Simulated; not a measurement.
# C3H7GeO: results and run times by method

C3H7GeO (SMILES [CH2][CH2].[CH2][Ge][OH]) has 12 atoms, and is taken here as neutral and with spin multiplicity 2. A run at the r²SCAN-D4/def2-SVP level (123 basis functions) finished in 3.6 s, on 2 threads of an Intel Xeon Platinum 8488C (Sapphire Rapids).

Neighbour distances include: Ge–O 1.80 Å, Ge–C 1.97 Å, C–C 1.32 Å, O–H 0.95 Å. No bond of normal length joins CH3GeO and C2H4, which come within 3.07 Å. Single points, run with an electronic-structure code. Settings: unrestricted. Each one ran with 2 threads of an Intel Xeon Platinum 8488C (Sapphire Rapids).
- r²SCAN-D4 (def2-SVP, 123 functions; no search from other starts): 3.6 s; energy −2270.14349 hartree
- HF (STO-3G, 45 functions): 1.1 s; energy −2241.74551 hartree

No cost ratio is given, since the runs differ in settings. ⟨S²⟩ of the unrestricted determinant reaches 1.00, against 0.75 for a pure spin state.

The r²SCAN-D4/def2-SVP run was launched with `dft run input.yaml --threads 2 --pin off --max-ram 4350MiB --events-out events.jsonl --progress --plain --runs-dir runs`.

Times are wall-clock times, each measured once on a shared host, where other jobs can slow it. The times of the program are those of a development build of December 2026. Unless noted, its times include a search for a lower state from other starts. The results hold for the settings shown, and need not be converged.
